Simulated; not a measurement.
# What BLYP and CCSD(T) cost for CH3AuF3PS

CH3AuF3PS has 10 atoms, and is taken here as neutral and with spin multiplicity 1. A run at the CCSD(T)/def2-TZVPP level (306 basis functions) needed 29 s, on one NVIDIA H100 GPU and 2 threads of an AMD EPYC 7R13 (Zen 3). Every run below took under a minute.

Neighbour distances: Au–S 2.24 Å, P–F 1.58 Å, C–S 1.81 Å, C–H 1.09 Å. No bond of normal length joins CH3AuS and PF3, which come within 2.69 Å. Single points, run with an electronic-structure code. Settings: core potential. Each one ran with one NVIDIA H100 GPU and 2 threads of an AMD EPYC 7R13 (Zen 3).

| Method | Basis | Energy (hartree) | Correlation energy (hartree) | HOMO–LUMO gap (eV) | Dipole (D) | Wall time | Notes |
| --- | --- | --- | --- | --- | --- | --- | --- |
| BLYP-D4 | def2-TZVPP (306 functions) | −1214.99195 | – | 1.44 | – | 12 s |  |
| revPBE-D4 | def2-TZVPP (306 functions) | −1214.88304 | – | 1.54 | – | 10 s |  |
| B97M-V | def2-TZVPP (306 functions) | −1214.71063 | – | 1.85 | – | 6.5 s |  |
| r²SCAN-D4 | def2-TZVPP (306 functions) | −1214.88810 | – | 1.87 | 2.13 | 10 s | also forces |
| HSE06-D4 | def2-TZVPP (306 functions) | −1214.39599 | – | 2.68 | – | 22 s |  |
| PBE0-D4 | def2-TZVPP (306 functions) | −1214.42476 | – | 3.43 | – | 5.5 s |  |
| ωB97X-V | def2-TZVPP (306 functions) | −1214.75552 | – | 7.51 | – | 13 s |  |
| B2PLYP | def2-TZVPP (306 functions) | −1214.44291 | – | – | – | 9.5 s | 14 frozen orbitals |
| MP2 | def2-QZVPP (546 functions) | −1213.38687 | −2.06015 | – | – | 18 s | 14 frozen orbitals |
| RPA@PBE | def2-TZVPP (306 functions) | −1213.91947 | −2.74555 | – | – | 7.0 s | 14 frozen orbitals |
| CCSD(T) | def2-TZVPP (306 functions) | −1213.21023 | −1.92339 | – | – | 29 s | 14 frozen orbitals |

No ratio to BLYP-D4/def2-TZVPP is drawn for the higher levels, because of different settings or a GPU on a shared host.

The CCSD(T)/def2-TZVPP run was launched with `dft run in.yaml --threads 2 --pin off --events-out ev --progress --plain --max-ram 32768MiB --backend cuda --devices 0, --max-vram 18GiB`.

Times are wall-clock times, each measured once on a host shared with other jobs, which makes it rough. Other jobs may have used the GPU too. The program was a development build of December 2026, and later builds may differ in speed. Unless noted, its times include a search for a lower state from other starts. Results belong to these settings; their convergence is not shown here.
